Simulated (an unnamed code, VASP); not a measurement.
# MgTl2O4: results and run times by method

The system is a crystal of composition MgTl2O4. A relaxation of cell and atoms at the r²SCAN+rVV10 level (7 atoms, 6×6×6 k mesh) took 68 s in the unnamed code, on 4 threads of an Arm Neoverse V1.

Starting cell: 7 atoms, space group I-4, edges of 6.211 Å, angles of 134°, 134° and 67.1°, 17.43 Å³ per atom. Relaxation of cell and atoms, computed with the unnamed code. Settings: plane waves to 500 eV with PAW; a 6×6×6 k mesh; no spin polarisation. r²SCAN+rVV10 took 68 s on 4 threads of an Arm Neoverse V1. Result: relaxed volume 17.10 Å³/atom, gap 0.83 eV.

Another cell: 7 atoms, space group P1, edges of 6.314, 5.987 and 6.215 Å, angles of 127.1°, 148.9° and 63°, 13.68 Å³ per atom. Single point with forces and stress, computed with VASP 6.6.1. Settings: plane waves to 600 eV with PAW (Mg, O, Tl_d); a 6×6×6 k mesh; no spin polarisation; PBEsol. Result: gap 0.29 eV, pressure 0.0 GPa, largest force 0.040 eV/Å.

The r²SCAN+rVV10 run was launched with `dft run input.yaml --threads 4 --pin off --max-ram 4608MiB --backend cpu --events-out ev --progress --plain --runs-dir out`.

Times are wall-clock times, each measured once on a host shared with other jobs, which makes it rough. The times of the unnamed code are those of a development build of December 2026. Gaps are read on the k mesh, which can miss the band edges. Results belong to these settings; their convergence is not shown here.
